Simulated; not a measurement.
# C7H5: results and run times by method

C7H5 has 12 atoms, and is taken here with a charge of +1 and with spin multiplicity 1. A run at the CCSD(T)/def2-TZVP level (247 basis functions) needed 6.5 min, on 4 threads of an Arm Neoverse V2, building on an earlier run.

Neighbour distances: C–C 1.25 to 1.42 Å, C–H 1.09 to 1.10 Å. Single points, run with an electronic-structure code. Settings: def2-TZVP (247 functions); no search from other starts; started from an earlier run. Each one ran with 4 threads of an Arm Neoverse V2.

| Method | Energy (hartree) | Correlation energy (hartree) | HOMO–LUMO gap (eV) | Wall time | Notes |
| --- | --- | --- | --- | --- | --- |
| BLYP-D4 | −269.37869 | – | 3.12 | 2.1 s |  |
| PBE-D4 | −269.11152 | – | 3.06 | 2.3 s | also forces |
| r²SCAN-D4 | −269.28912 | – | 3.37 | 3.8 s |  |
| B3LYP-D4 | −269.47100 | – | 4.76 | 2.9 s |  |
| BHLYP-D4 | −269.28625 | – | 7.23 | 2.9 s |  |
| PBE0-D4 | −269.12174 | – | 5.12 | 3.6 s |  |
| RPA@PBE | −269.29492 | −1.66087 | – | 5.5 s | 7 frozen orbitals |
| CCSD(T) | −268.83174 | −1.13772 | – | 6.5 min | 7 frozen orbitals |

No ratio to PBE-D4 is drawn for the higher levels, since the runs differ in settings.

The CCSD(T) run was launched with `dft run in.yaml --threads 4 --pin off --events-out ev --progress --plain --max-ram 4787MiB`.

Times are wall-clock times, each measured once on a shared host, where other jobs can slow it. The program was a development build of December 2026, and later builds may differ in speed. The results hold for the settings shown, and need not be converged.
